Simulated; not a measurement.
# What PBE and CCSD(T) cost for C4H4O2

C4H4O2 has 10 atoms, and is taken here with a charge of +1 and with spin multiplicity 2. A run at the CCSD(T)/cc-pVDZ level (104 basis functions) finished in 2.7 min, on 1 thread of an Intel Xeon 6975P-C (Granite Rapids). Every run below took under five minutes.

Neighbour distances: C–O 1.19 to 1.41 Å, C–C 1.33 to 1.49 Å, C–H 1.08 to 1.10 Å. Single points, computed with an electronic-structure code. Settings: cc-pVDZ (104 functions); unrestricted. Hardware for each run: 1 thread of an Intel Xeon 6975P-C (Granite Rapids).

| Method | Energy (hartree) | Correlation energy (hartree) | Wall time | Notes |
| --- | --- | --- | --- | --- |
| PBE | −304.57401 | – | 18 s |  |
| revPBE | −304.84354 | – | 20 s |  |
| r²SCAN | −304.76181 | – | 34 s |  |
| HF | −303.21652 | – | 20 s |  |
| B3LYP | −304.91258 | – | 29 s |  |
| PBE0 | −304.57815 | – | 23 s |  |
| ωB97M-V | −304.80984 | – | 2.0 min |  |
| MP2 | −304.03246 | −0.81594 | 14 s | 6 frozen orbitals |
| CCSD(T) | −304.11335 | −0.89683 | 2.7 min | 6 frozen orbitals |

No ratio to PBE is drawn for the higher levels, because of different settings or searches for a lower state. MP2 gives 91 % of the correlation energy of CCSD(T).

The CCSD(T) run was launched with `dft run job.yaml --threads 1 --pin off --max-ram 3480MiB --events-out events.jsonl --progress --plain --runs-dir runs`.

Each time is the wall time of a single run on a shared host, where other jobs can slow it. The times of the program are those of a development build of December 2026. Unless noted, its times include a search for a lower state from other starts. The results hold for the settings shown, and need not be converged.
